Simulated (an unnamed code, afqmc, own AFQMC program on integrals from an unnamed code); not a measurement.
# The cost of calculations on LiP

LiP has 2 atoms, and is taken here with a charge of −1 and with spin multiplicity 4, which need not be its ground state. A run at the CCSDT(Q)/aug-cc-pVDZ level (50 basis functions) finished in 26 s in the unnamed code, on 1 thread of an Arm Neoverse V2.

Neighbour distances: Li–P 2.45 Å. Single points, computed with the unnamed code. Settings: unrestricted.

| Method | Basis | Energy (hartree) | Correlation energy (hartree) | Wall time | Hardware | Notes |
| --- | --- | --- | --- | --- | --- | --- |
| PBE | aug-cc-pVDZ (50 functions) | −348.65238 | – | 4.6 s | 1 thread, Arm Neoverse V2 |  |
| r²SCAN | aug-cc-pVDZ (50 functions) | −348.80293 | – | 12 s | 1 thread, Arm Neoverse V2 |  |
| B3LYP | aug-cc-pVDZ (50 functions) | −348.86197 | – | 4.7 s | 1 thread, Arm Neoverse V2 |  |
| PBE0 | aug-cc-pVDZ (50 functions) | −348.68874 | – | 3.2 s | 1 thread, Arm Neoverse V2 |  |
| ωB97M-V | aug-cc-pVDZ (50 functions) | −348.79978 | – | 17 s | 1 thread, Arm Neoverse V2 |  |
| B2PLYP | aug-cc-pVDZ (50 functions) | −348.68931 | – | 13 s | 1 thread, Arm Neoverse V2 | 6 frozen orbitals |
| CCSD(T) | def2-TZVPPD (70 functions) | −348.32403 | −0.14008 | 11 s | 1 × NVIDIA H100 + 1 thread, AMD EPYC 7R13 (Zen 3) | 6 frozen orbitals |
| CCSD(T) | def2-QZVPPD (111 functions) | −348.34580 | −0.14915 | 15 s | 1 × NVIDIA H100 + 1 thread, AMD EPYC 7R13 (Zen 3) | 6 frozen orbitals |
| CCSDT(Q) | aug-cc-pVDZ (50 functions) | −348.30288 | −0.11638 | 26 s | 1 thread, Arm Neoverse V2 | 6 frozen orbitals |

No ratio to PBE/aug-cc-pVDZ is drawn for the higher levels, because of different hardware or settings or searches for a lower state. The highest filled level lies above zero in at least one run, where the extra charge is then held only by the finite basis.

The geometry is the same as above. Single point, computed with afqmc (an in-house AFQMC program). Settings: aug-cc-pVDZ (50 functions); unrestricted; 7 correlated electrons; integrals made beforehand. AFQMC/HF (phaseless, with the HF trial state; statistical error 1.35 millihartree) result: energy −348.29804 hartree.

The CCSDT(Q)/aug-cc-pVDZ run was launched with `dft run in.yaml --threads 1 --pin off --events-out ev --progress --plain --max-ram 1382MiB`.

Each time is the wall time of a single run on a shared host, where other jobs can slow it. Other jobs may have used the GPU too. The times of the unnamed code are those of a development build of December 2026. Unless noted, its times include a search for a lower state from other starts. The results hold for the settings shown, and need not be converged.
